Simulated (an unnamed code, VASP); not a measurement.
# What r²SCAN cost for PtAu2Sb2

The system is a crystal of composition PtAu2Sb2. A relaxation of cell and atoms at the r²SCAN+rVV10 level (5 atoms, 6×6×4 k mesh) needed 92 s in the unnamed code, on 2 threads of an Arm Neoverse V1.

Starting cell: 5 atoms, space group P-3m1, edges of 4.515, 4.515 and 6.125 Å, angles of 90°, 90° and 120°, 21.63 Å³ per atom. Relaxation of cell and atoms, computed with the unnamed code. Further output: fields on a grid. Settings: plane waves to 500 eV with PAW; a 6×6×4 k mesh; no spin polarisation. r²SCAN+rVV10 took 92 s on 2 threads of an Arm Neoverse V1. Result: relaxed volume 21.89 Å³/atom, no gap.

The cell is the same as at the start above. Single point with forces, stress and fields on a grid, computed with VASP 6.6.1. Settings: plane waves to 520 eV with PAW (Au, Pt, Sb); a 6×6×4 k mesh; no spin polarisation; PBEsol. Result: no gap, pressure −0.2 GPa, largest force 0.010 eV/Å.

The r²SCAN+rVV10 run was launched with `dft run input.yaml --threads 2 --pin off --max-ram 2211MiB --backend cpu --events-out ev --progress --plain --runs-dir out`.

Each time is the wall time of a single run on a host shared with other jobs, which makes it rough. The unnamed code was a development build of December 2026, and later builds may differ in speed. Results belong to these settings; their convergence is not shown here.
